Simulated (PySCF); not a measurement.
# Timings for C7H9Cl: ωB97X and PBE0

C7H9Cl (SMILES ClC12C=CC(CC1)C2) has 17 atoms, and is taken here as neutral and with spin multiplicity 1. A TDDFT calculation at the PBE0/def2-SVPD level (239 basis functions) finished in 75 s in PySCF, on 1 thread of an Arm Neoverse N1. Every run below took under five minutes.

Neighbour distances: C–Cl 1.77 Å, C–C 1.33 to 1.55 Å, C–H 1.07 to 1.09 Å. TDDFT calculations with polarisability, run with PySCF 2.14.0 (with in-house routines). Settings: def2-SVPD (239 functions); density fitting. Each one ran with 1 thread of an Arm Neoverse N1.

| Method | Lowest singlet excitation (eV) | HOMO–LUMO gap (eV) | Wall time | Notes |
| --- | --- | --- | --- | --- |
| PBE0 | 6.60 | 7.31 | 75 s | 6 singlets and 2 triplets |
| ωB97X | 6.85 | 11.83 | 80 s | 6 singlets |

No cost ratio is given, since the runs differ in settings.

Times are wall-clock times, each measured once on a host shared with other jobs, which makes it rough. Results belong to these settings; their convergence is not shown here.
